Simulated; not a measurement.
# Si53: results and run times by method

The system is a supercell of composition Si53. A run at the r²SCAN level (53 atoms, 4×4×3 k mesh) took 40 s, on 8 threads of an Intel Xeon 6975P-C (Granite Rapids). Every run below took under five minutes.

Starting cell: 53 atoms, edges of 11.604 Å, angles of 60°, 20.85 Å³ per atom. Relaxation of the atoms, run with an electronic-structure code. Further output: fields on a grid. Settings: plane waves to 420 eV with PAW; a 2×2×2 k mesh; no spin polarisation. PBE took 2.0 min on 8 threads of an Intel Xeon at 2.5 GHz (Skylake/Cascade Lake). Result: no gap.

Another structure of this composition: 53 atoms, edges of 10.822 Å, angles of 97.8°, 97.8° and 136.8°, 15.23 Å³ per atom. Single point with forces and stress, computed with an electronic-structure code. Settings: plane waves to 500 eV with PAW; a 4×4×3 k mesh; no spin polarisation. r²SCAN took 40 s on 8 threads of an Intel Xeon 6975P-C (Granite Rapids). Result: no gap, pressure 1.8 GPa, largest force 0.553 eV/Å.

The forces show that the atoms are well away from equilibrium.

The r²SCAN run was launched with `dft run input.yaml --threads 8 --pin off --max-ram 26624MiB --backend cpu --events-out ev --progress --plain --runs-dir out`.

Times are wall-clock times, each measured once on a shared host, where other jobs can slow it. The program was a development build of December 2026, and later builds may differ in speed. The results hold for the settings shown, and need not be converged.
